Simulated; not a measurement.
How long does HSE06 take for Hf32SiO63?

The system is a supercell of composition Hf32SiO63 with a charge of +1 per cell. A run at the HSE06 level (96 atoms, 1×1×1 shifted k mesh) took 1.8 min, on one NVIDIA GB200 GPU and 8 threads of an Arm Neoverse V2. Every run below took under five minutes.

Cell: 96 atoms, edges of 10.192, 10.353 and 10.541 Å, angles of 90°, 99.6° and 90°, 11.42 Å³ per atom. Single point with forces, populations and analysis of states, run with an electronic-structure code. Settings: plane waves to 420 eV with PAW; a 1×1×1 shifted k mesh; spin-polarised; symmetry off. HSE06 took 1.8 min on one NVIDIA GB200 GPU and 8 threads of an Arm Neoverse V2. Result: gap 1.56 eV, largest force 0.416 eV/Å, net moment 1.00 μB.

Starting cell: 96 atoms, edges of 10.192, 10.353 and 10.541 Å, angles of 90°, 99.6° and 90°, 11.42 Å³ per atom. Its atoms' positions may differ from those above. Relaxation of the atoms, run with an electronic-structure code. Further output: populations. Settings: plane waves to 420 eV with PAW; a 1×1×1 shifted k mesh; spin-polarised; symmetry off. PBEsol took 26 s on one NVIDIA GB200 GPU and 8 threads of an Arm Neoverse V2. Result: gap 0.51 eV, net moment 1.00 μB.

The HSE06 run was launched with:
    dft run in.yaml --threads 8 --pin off --max-ram 118750MiB --runs-dir r --events-out ev --progress --plain --backend cuda --devices 0, --max-vram 170GiB

Times are wall-clock times, each measured once on a host shared with other jobs, which makes it rough. Other jobs may have used the GPU too. The times of the program are those of a development build of December 2026. With spin, its times can include a search for a lower state. Gaps lie between the cell's highest filled and lowest empty level on the k mesh. The results hold for the settings shown, and need not be converged.
